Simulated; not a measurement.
# La2TeO6 at 2 levels of theory: results, times and hardware

The system is a crystal of composition La2TeO6. A run at the r²SCAN level (9 atoms, 6×6×6 k mesh) finished in 81 s, on 2 threads of an Intel Xeon at 2.7 GHz.

Cell: 9 atoms, space group R-3, edges of 5.654 Å, angles of 63°, 15.15 Å³ per atom. Single points with forces, stress, Bader charges and fields on a grid, computed with an electronic-structure code. Settings: plane waves to 500 eV with PAW; a 6×6×6 k mesh; no spin polarisation. Each run used 2 threads of an Intel Xeon at 2.7 GHz.
- PBE: 71 s; gap 3.50 eV, pressure 0.1 GPa, largest force 0.062 eV/Å
- r²SCAN: 81 s; gap 4.09 eV, pressure −3.9 GPa, largest force 0.564 eV/Å

No cost ratio is given, since the runs differ in settings. From PBE to r²SCAN the gap goes from 3.50 to 4.09 eV.

The r²SCAN run was launched with `dft run input.yaml --threads 2 --pin off --max-ram 4096MiB --backend cpu --events-out ev --progress --plain --runs-dir out`.

Times are wall-clock times, each measured once on a host shared with other jobs, which makes it rough. The times of the program are those of a development build of December 2026. Gaps are read on the k mesh, which can miss the band edges. Results belong to these settings; their convergence is not shown here.
